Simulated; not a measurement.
# The cost of calculations on CHAlNNa

CHAlNNa has 5 atoms, and is taken here as neutral and with spin multiplicity 1. A run at the CCSD(T)/def2-TZVPP level (150 basis functions) needed 65 s, on 1 thread of an Intel Xeon at 2.5 GHz (Skylake/Cascade Lake). Every run below took under five minutes.

Neighbour distances include: Na–Al 2.95 Å, Al–C 2.09 Å, Na–N 2.42 Å, Na–C 2.56 Å. Single points, computed with an electronic-structure code. Each run used 1 thread of an Intel Xeon at 2.5 GHz (Skylake/Cascade Lake).
- PBE0 (def2-TZVPD, 161 functions; also forces): 12 s; energy −497.88308 hartree, HOMO–LUMO gap 3.40 eV, dipole 6.14 D
- CCSD(T) (def2-TZVPP, 150 functions; 8 frozen orbitals): 65 s; energy −497.34130 hartree, correlation energy −0.62625 hartree

No cost ratio is given, since the runs differ in settings.

Another geometry was used too. Neighbour distances include: Na–Al 2.72 Å, Al–C 2.03 Å, Na–N 2.25 Å, Na–C 2.62 Å. Single point, run with an electronic-structure code. Settings: def2-SVP (66 functions); no search from other starts. r²SCAN-D4 took 3.9 s on 1 thread of an Intel Xeon at 2.5 GHz (Skylake/Cascade Lake). Result: energy −497.84055 hartree.

The CCSD(T)/def2-TZVPP run was launched with `dft run input.yaml --threads 1 --pin off --max-ram 2610MiB --events-out events.jsonl --progress --plain --runs-dir runs`.

Times are wall-clock times, each measured once on a host shared with other jobs, which makes it rough. The program was a development build of December 2026, and later builds may differ in speed. Unless noted, its times include a search for a lower state from other starts. The results hold for the settings shown, and need not be converged.
